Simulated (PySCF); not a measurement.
# Timings for C7H8: KT3 and PBE0

C7H8 (SMILES C#CC(=C)CC=C) has 15 atoms, and is taken here as neutral and with spin multiplicity 1. An NMR calculation at the PBE0/ANO-RCC-VDZP level (138 basis functions) finished in 29 s in PySCF, on 1 thread of an Intel Xeon at 2.8 GHz. Every run below took under a minute.

Neighbour distances: C–C 1.20 to 1.51 Å, C–H 1.05 to 1.10 Å. NMR calculations, run with PySCF 2.14.0 (with in-house routines). Settings: density fitting. Each one ran with 1 thread of an Intel Xeon at 2.8 GHz.
- KT3 (pcSseg-1, 159 functions): 26 s; mean C shielding 85.3 ppm, mean H shielding 27.23 ppm, HOMO–LUMO gap 4.28 eV
- PBE0 (ANO-RCC-VDZP, 138 functions): 29 s; mean C shielding 87.0 ppm, mean H shielding 26.95 ppm, HOMO–LUMO gap 6.27 eV

No cost ratio is given, since the runs differ in settings.

Each time is the wall time of a single run on a host shared with other jobs, which makes it rough. Results belong to these settings; their convergence is not shown here.
